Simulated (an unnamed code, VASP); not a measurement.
Eu at 3 levels of theory: results, times and hardware

The system is a crystal of composition Eu.

Cell: 2 atoms, space group P6_3/mmc, edges of 3.943, 3.943 and 6.387 Å, angles of 90°, 90° and 120°, 43.00 Å³ per atom. Single points with forces and stress, run with the unnamed code. Settings: plane waves to 420 eV with PAW.

Method  k mesh  Gap (eV)  Pressure (GPa)  Net moment (μB)  Wall time  Hardware                          Notes
PBE+U   4×4×2   none      1.4             14.80            2.2 s      2 threads, AMD EPYC 9B45 (Zen 5)  U = 6 eV on Eu; spin-polarised; also populations
PBEsol  6×6×4   none      −6.2            –                3.5 s      1 thread, Arm Neoverse V1         no spin polarisation

No cost ratio is given, since the runs differ in hardware and settings.

Another cell: 2 atoms, space group P6_3/mmc, edges of 3.982, 3.982 and 6.278 Å, angles of 90°, 90° and 120°, 43.09 Å³ per atom. Single point with forces, stress and populations, computed with VASP 6.6.1. Settings: plane waves to 800 eV with PAW (Eu); a 12×12×8 k mesh; spin-polarised; r²SCAN. Result: no gap, pressure 0.2 GPa.

Each step of the r²SCAN run was launched with:
    mpirun -np 4 vasp_std > vasp.out

Each time is the wall time of a single run on a host shared with other jobs, which makes it rough. The times of the unnamed code are those of a development build of December 2026. With spin, its times can include a search for a lower state. The 4×4×2 mesh is coarse, and a denser one would cost more. The results hold for the settings shown, and need not be converged.
